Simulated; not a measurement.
# The cost of calculations on C6H5Cl2F

C6H5Cl2F (SMILES FC1(Cl)C=CC2(Cl)CC12) has 14 atoms, and is taken here as neutral and with spin multiplicity 1. A run at the r²SCAN-D4/def2-SVP level (159 basis functions) took 2.9 s, on 4 threads of an Arm Neoverse V1. Every run below took under ten seconds.

Neighbour distances: C–Cl 1.75 to 1.79 Å, C–F 1.37 Å, C–C 1.33 to 1.52 Å, C–H 1.07 to 1.08 Å. Single points, computed with an electronic-structure code. Hardware for each run: 4 threads of an Arm Neoverse V1.
- r²SCAN-D4 (def2-SVP, 159 functions; no search from other starts): 2.9 s; energy −1251.07062 hartree
- HF (STO-3G, 58 functions): 0.30 s; energy −1234.48907 hartree

No cost ratio is given, since the runs differ in settings.

The r²SCAN-D4/def2-SVP run was launched with `dft run input.yaml --threads 4 --pin off --max-ram 7830MiB --events-out events.jsonl --progress --plain --runs-dir runs`.

Times are wall-clock times, each measured once on a host shared with other jobs, which makes it rough. The times of the program are those of a development build of December 2026. Unless noted, its times include a search for a lower state from other starts. The results hold for the settings shown, and need not be converged.
